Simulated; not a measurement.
# Timings for AlNH5S: PBE, CCSD(T) and more

AlNH5S (SMILES [NH3+][AlH][SH]) has 8 atoms, and is taken here with a charge of +1 and with spin multiplicity 1. A run at the CCSD(T)/def2-TZVPP level (185 basis functions) needed 19 s, on 2 threads of an Intel Xeon Platinum 8375C (Ice Lake). Every run below took under a minute.

Neighbour distances include: Al–S 2.13 Å, Al–N 1.98 Å, S–H 1.35 Å, Al–H 1.56 Å. Single points, run with an electronic-structure code. Settings: def2-TZVPP (185 functions). Each one ran with 2 threads of an Intel Xeon Platinum 8375C (Ice Lake).
- PBE-D4: 1.6 s; energy −697.87268 hartree
- r²SCAN-D4: 3.9 s; energy −698.16642 hartree
- B3LYP-D4: 3.3 s; energy −698.30394 hartree
- PBE0-D4: 2.1 s; energy −697.93538 hartree, HOMO–LUMO gap 6.51 eV
- ωB97M-V: 6.5 s; energy −698.18132 hartree
- CCSD(T) (11 frozen orbitals): 19 s; energy −697.23647 hartree, correlation energy −0.52773 hartree

On like hardware and at like settings, r²SCAN-D4 took about 2.4 times as long as PBE-D4, ωB97M-V about 4.0 times and CCSD(T) about 12 times.

The CCSD(T) run was launched with `dft run in.yaml --threads 2 --pin off --events-out ev --progress --plain --max-ram 4352MiB`.

Times are wall-clock times, each measured once on a shared host, where other jobs can slow it. The times of the program are those of a development build of December 2026. Unless noted, its times include a search for a lower state from other starts. The results hold for the settings shown, and need not be converged.
